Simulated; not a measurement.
# C6H24NSi4Ta at 3 levels of theory: results, times and hardware

C6H24NSi4Ta has 36 atoms, and is taken here as neutral and with spin multiplicity 3, which need not be its ground state. A run at the PBE0-D4/def2-SVP level (322 basis functions) finished in 23 s, on 4 threads of an Arm Neoverse V1, building on an earlier run. Every run below took under a minute.

Neighbour distances include: Ta–Si 2.93 to 3.40 Å, Ta–N 1.91 Å, Ta–C 2.16 to 2.26 Å, Si–N 1.75 Å. Single points, computed with an electronic-structure code. Settings: def2-SVP (322 functions); unrestricted; no search from other starts; core potential; started from an earlier run. Each run used 4 threads of an Arm Neoverse V1.

| Method | Energy (hartree) | Wall time |
| --- | --- | --- |
| PBE-D4 | −1511.26979 | 24 s |
| r²SCAN-D4 | −1511.99259 | 56 s |
| PBE0-D4 | −1511.39877 | 23 s |

No ratio to PBE-D4 is drawn for r²SCAN-D4 or PBE0-D4, because of a start from an earlier run.

The PBE0-D4 run was launched with `dft run in.yaml --threads 4 --pin off --events-out ev --progress --plain --max-ram 6963MiB`.

Each time is the wall time of a single run on a shared host, where other jobs can slow it. The program was a development build of December 2026, and later builds may differ in speed. Results belong to these settings; their convergence is not shown here.
